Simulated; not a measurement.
# Timings for Ti2S5: PBE, RPA@PBE and more

Ti2S5 has 7 atoms, and is taken here with a charge of −1 and with spin multiplicity 2. A run at the RPA@PBE/def2-SVPD level (203 basis functions) needed 17 s, on 4 threads of an Arm Neoverse V1, building on an earlier run.

Neighbour distances: Ti–Ti 2.55 Å, Ti–S 2.20 to 2.60 Å, S–S 2.13 Å. Single points, computed with an electronic-structure code. Settings: unrestricted; started from an earlier run. Each one ran with 4 threads of an Arm Neoverse V1.

| Method | Basis | Energy (hartree) | Correlation energy (hartree) | Wall time | Notes |
| --- | --- | --- | --- | --- | --- |
| PBE-D4 | def2-SVP (152 functions) | −3688.18835 | – | 22 s |  |
| r²SCAN-D4 | def2-SVP (152 functions) | −3689.28596 | – | 19 s | no search from other starts |
| PBE0-D4 | def2-SVP (152 functions) | −3688.34197 | – | 12 s | no search from other starts |
| MP2 | def2-SVPD (203 functions) | −3685.28224 | −1.33274 | 21 s | 35 frozen orbitals; no search from other starts |
| RPA@PBE | def2-SVPD (203 functions) | −3685.87939 | −2.11445 | 17 s | 35 frozen orbitals; no search from other starts |

No ratio to PBE-D4/def2-SVP is drawn for the higher levels, since the runs differ in settings.

The RPA@PBE/def2-SVPD run was launched with `dft run in.yaml --threads 4 --pin off --events-out ev --progress --plain --max-ram 4787MiB`.

Times are wall-clock times, each measured once on a host shared with other jobs, which makes it rough. The program was a development build of December 2026, and later builds may differ in speed. Unless noted, its times include a search for a lower state from other starts. Results belong to these settings; their convergence is not shown here.
